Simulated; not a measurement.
# What r²SCAN and CCSD(T) cost for CH10AsBSi

CH10AsBSi (SMILES [BH3-][AsH2+][SiH2]C) has 14 atoms, and is taken here as neutral and with spin multiplicity 1. A run at the CCSD(T)/def2-SVP level (128 basis functions) took 32 s, on 2 threads of an Intel Xeon at 2.5 GHz (Skylake/Cascade Lake). Every run below took under a minute.

Neighbour distances include: Si–As 2.38 Å, B–As 2.10 Å, Si–C 1.88 Å, As–H 1.52 Å. Single points, computed with an electronic-structure code. Hardware for each run: 2 threads of an Intel Xeon at 2.5 GHz (Skylake/Cascade Lake).

| Method | Basis | Energy (hartree) | Correlation energy (hartree) | HOMO–LUMO gap (eV) | Dipole (D) | Wall time | Notes |
| --- | --- | --- | --- | --- | --- | --- | --- |
| PBE0 | def2-SVPD (182 functions) | −2593.42829 | – | 7.78 | 4.36 | 18 s | also forces |
| MP2 | def2-TZVPP (292 functions) | −2592.24703 | −0.72387 | – | – | 23 s | 16 frozen orbitals |
| CCSD(T) | def2-SVP (128 functions) | −2591.75439 | −0.68719 | – | – | 32 s | 16 frozen orbitals |

No ratio to PBE0/def2-SVPD is drawn for MP2/def2-TZVPP or CCSD(T)/def2-SVP, since the runs differ in settings.

Another geometry was used too. Neighbour distances include: Si–As 2.33 Å, B–As 2.06 Å, Si–C 1.90 Å, As–H 1.49 Å. Single point, run with an electronic-structure code. Settings: def2-SVP (128 functions); no search from other starts. r²SCAN-D4 took 6.6 s on 2 threads of an Intel Xeon at 2.5 GHz (Skylake/Cascade Lake). Result: energy −2593.82554 hartree.

The CCSD(T)/def2-SVP run was launched with `dft run input.yaml --threads 2 --pin off --max-ram 4350MiB --events-out events.jsonl --progress --plain --runs-dir runs`.

Times are wall-clock times, each measured once on a host shared with other jobs, which makes it rough. The program was a development build of December 2026, and later builds may differ in speed. Unless noted, its times include a search for a lower state from other starts. The results hold for the settings shown, and need not be converged.
